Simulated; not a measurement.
# How long does r²SCAN take for MnCo5N4?

The system is a crystal of composition MnCo5N4. A run at the r²SCAN level (20 atoms, 6×5×7 k mesh) took 45 min, on 2 threads of an Intel Xeon at 2.5 GHz (Skylake/Cascade Lake).

Cell: 20 atoms, space group Pmmn, edges of 5.914, 6.831 and 4.527 Å, angles of 90°, 9.15 Å³ per atom. Single points with forces, stress, populations and field gradients, run with an electronic-structure code. Settings: a 6×5×7 k mesh; spin-polarised. Each run used 2 threads of an Intel Xeon at 2.5 GHz (Skylake/Cascade Lake).
- PBE (plane waves to 420 eV with PAW): 13 min; no gap, pressure −1.9 GPa, largest force 0.157 eV/Å, net moment 0.00 μB
- r²SCAN (plane waves to 500 eV with PAW; also fields on a grid): 45 min; no gap, pressure 4.0 GPa, largest force 0.681 eV/Å, net moment 2.90 μB

No ratio is drawn from the two times, since the runs differ in settings.

The r²SCAN run was launched with `dft run input.yaml --threads 2 --pin off --max-ram 5120MiB --backend cpu --events-out ev --progress --plain --runs-dir out`.

Times are wall-clock times, each measured once on a host shared with other jobs, which makes it rough. The program was a development build of December 2026, and later builds may differ in speed. With spin, its times can include a search for a lower state. Some runs may not have reached the lowest state. Results belong to these settings; their convergence is not shown here.
